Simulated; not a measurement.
C4H6F2OSe: results and run times by method

C4H6F2OSe (SMILES C=C(OC)[Se]C(F)F) has 14 atoms, and is taken here as neutral and with spin multiplicity 1. A run at the r²SCAN-D4/def2-SVP level (160 basis functions) took 2.1 s, on 4 threads of an Arm Neoverse V2.

Neighbour distances include: C–Se 1.97 to 1.98 Å, C–F 1.34 to 1.35 Å, C–O 1.35 to 1.42 Å, C–C 1.32 Å. Single points, computed with an electronic-structure code. Each one ran with 4 threads of an Arm Neoverse V2.

Method     Basis                     Energy (hartree)  Wall time  Notes
r²SCAN-D4  def2-SVP (160 functions)  −2831.60458       2.1 s      no search from other starts
HF         STO-3G (59 functions)     −2796.53765       0.26 s

No cost ratio is given, since the runs differ in settings.

The r²SCAN-D4/def2-SVP run was launched with:
    dft run input.yaml --threads 4 --pin off --max-ram 7830MiB --events-out events.jsonl --progress --plain --runs-dir runs

Each time is the wall time of a single run on a shared host, where other jobs can slow it. The times of the program are those of a development build of December 2026. Unless noted, its times include a search for a lower state from other starts. The results hold for the settings shown, and need not be converged.
